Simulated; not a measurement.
# How long does r²SCAN take for WF5?

The system is a periodic cell of composition WF5. A run at the r²SCAN level (12 atoms, 6×6×4 k mesh) finished in 70 s, on 1 thread of an Intel Xeon Platinum 8488C (Sapphire Rapids). Every run below took under five minutes.

Cell: 12 atoms, space group P-1, edges of 5.748, 6.459 and 6.902 Å, angles of 107.7°, 96.5° and 108.9°, 18.71 Å³ per atom. Single points with forces and stress, computed with an electronic-structure code. Settings: no spin polarisation. Each one ran with 1 thread of an Intel Xeon Platinum 8488C (Sapphire Rapids).

| Method | Basis | k mesh | Gap (eV) | Pressure (GPa) | Largest force (eV/Å) | Wall time |
| --- | --- | --- | --- | --- | --- | --- |
| PBE | PAW, 420 eV | 4×4×2 | 1.16 | 0.0 | 0.002 | 10 s |
| r²SCAN | PAW, 500 eV | 6×6×4 | 1.47 | −3.2 | 0.590 | 70 s |

No cost ratio is given, since the runs differ in settings.

The r²SCAN run was launched with `dft run input.yaml --threads 1 --pin off --max-ram 2560MiB --backend cpu --events-out ev --progress --plain --runs-dir out`.

Times are wall-clock times, each measured once on a shared host, where other jobs can slow it. The program was a development build of December 2026, and later builds may differ in speed. Gaps are read on the k mesh, which can miss the band edges. Results belong to these settings; their convergence is not shown here.
